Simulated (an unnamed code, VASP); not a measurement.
# YCrB4: results and run times by method

The system is a periodic cell of composition YCrB4. A run at the r²SCAN level (24 atoms, 4×2×6 k mesh) needed 53 min in VASP, on one NVIDIA H100 GPU and 4 MPI ranks on an AMD EPYC 7R13 (Zen 3).

Starting cell: 24 atoms, space group Pbam, edges of 5.918, 11.434 and 3.446 Å, angles of 90°, 9.72 Å³ per atom. Relaxation of cell and atoms, run with the unnamed code. Settings: plane waves to 420 eV with PAW; a 6×4×10 k mesh; no spin polarisation; PBE. Result: relaxed volume 9.73 Å³/atom, gap 0.24 eV.

Another cell: 24 atoms, space group Pbam, edges of 5.972, 11.460 and 3.461 Å, angles of 90°, 9.87 Å³ per atom. Single point with forces, stress and populations, run with VASP 6.6.1. Settings: plane waves to 550 eV with PAW (B, Cr_pv, Y_sv); a 4×2×6 k mesh; spin-polarised. r²SCAN took 53 min on one NVIDIA H100 GPU and 4 MPI ranks on an AMD EPYC 7R13 (Zen 3). Result: no gap, pressure 0.6 GPa, largest force 3.359 eV/Å.

The forces show that the atoms are well away from equilibrium. The time of r²SCAN includes a first step with PBE, which took 9.7 min. A busy host probably lengthened the run of r²SCAN.

Each step of the r²SCAN run was launched with `mpirun -np 4 vasp_std > vasp.out`.

Times are wall-clock times, each measured once on a host shared with other jobs, which makes it rough. Other jobs may have used the GPU too. The unnamed code was a development build of December 2026. Gaps are read on the k mesh, which can miss the band edges. The results hold for the settings shown, and need not be converged.
